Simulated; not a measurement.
# Timings for AlO: PBE, CCSDT(Q) and more

AlO has 2 atoms, and is taken here as neutral and with spin multiplicity 6, which need not be its ground state. A run at the CCSDT(Q)/cc-pVTZ level (64 basis functions) took 2.4 min, on 1 thread of an Intel Xeon at 2.5 GHz. Every run below took under five minutes.

Neighbour distances: Al–O 1.78 Å. Single points, computed with an electronic-structure code.

| Method | Basis | Energy (hartree) | Correlation energy (hartree) | Wall time | Hardware | Notes |
| --- | --- | --- | --- | --- | --- | --- |
| BLYP | cc-pVTZ (64 functions) | −317.29188 | – | 6.0 s | 1 thread, Intel Xeon at 2.5 GHz | unrestricted |
| PBE | cc-pVTZ (64 functions) | −317.08941 | – | 3.9 s | 1 thread, Intel Xeon at 2.5 GHz | unrestricted |
| B97M-V | cc-pVTZ (64 functions) | −317.22059 | – | 19 s | 1 thread, Intel Xeon at 2.5 GHz | unrestricted |
| r²SCAN | cc-pVTZ (64 functions) | −317.25867 | – | 9.0 s | 1 thread, Intel Xeon at 2.5 GHz | unrestricted |
| HF | cc-pVTZ (64 functions) | −316.57735 | – | 7.5 s | 1 thread, Intel Xeon at 2.5 GHz | unrestricted |
| B3LYP | cc-pVTZ (64 functions) | −317.32329 | – | 6.5 s | 1 thread, Intel Xeon at 2.5 GHz | unrestricted |
| PBE0 | cc-pVTZ (64 functions) | −317.12582 | – | 5.5 s | 1 thread, Intel Xeon at 2.5 GHz | unrestricted |
| ωB97M-V | cc-pVTZ (64 functions) | −317.26228 | – | 26 s | 1 thread, Intel Xeon at 2.5 GHz | unrestricted |
| B2PLYP | cc-pVTZ (64 functions) | −317.14687 | – | 12 s | 1 thread, Intel Xeon at 2.5 GHz | 6 frozen orbitals; unrestricted |
| RPA@PBE | cc-pVTZ (64 functions) | −316.89432 | −0.33315 | 6.0 s | 1 thread, Intel Xeon at 2.5 GHz | 6 frozen orbitals; unrestricted |
| CCSD(T) | cc-pVTZ (64 functions) | −316.76171 | −0.18436 | 20 s | 1 thread, Intel Xeon at 2.5 GHz | 6 frozen orbitals; unrestricted |
| CCSD(T) | def2-QZVPP (127 functions) | −316.78710 | −0.19834 | 7.5 s | 4 threads, Arm Neoverse V1 | 6 frozen orbitals; unrestricted |
| CCSDT(Q) | cc-pVTZ (64 functions) | −316.76238 | −0.18502 | 2.4 min | 1 thread, Intel Xeon at 2.5 GHz | 6 frozen orbitals; unrestricted |
| CCSDTQ | 6-31G (22 functions) | −316.56880 | −0.06433 | 48 s | 1 thread, Intel Xeon at 2.5 GHz | 6 frozen orbitals; unrestricted |
| full CI | 6-31G (22 functions) | −316.56873 | – | 18 s | 1 thread, Intel Xeon at 2.5 GHz | 6 frozen orbitals; restricted open-shell |
| full CI | cc-pVDZ (32 functions) | −316.68097 | – | 54 s | 1 × NVIDIA H100 + 2 threads, AMD EPYC 7R13 (Zen 3) | 6 frozen orbitals; restricted open-shell |

No ratio to PBE/cc-pVTZ is drawn for the higher levels, because of different hardware or settings or searches for a lower state. CCSDT(Q)/cc-pVTZ lies 0.67 millihartree below CCSD(T)/cc-pVTZ. A busy host probably lengthened several of these runs.

The CCSDT(Q)/cc-pVTZ run was launched with `dft run in.yaml --threads 1 --pin off --events-out ev --progress --plain --max-ram 2393MiB`.

Each time is the wall time of a single run on a host shared with other jobs, which makes it rough. Other jobs may have used the GPU too. The program was a development build of December 2026, and later builds may differ in speed. Unless noted, its times include a search for a lower state from other starts. Results belong to these settings; their convergence is not shown here.
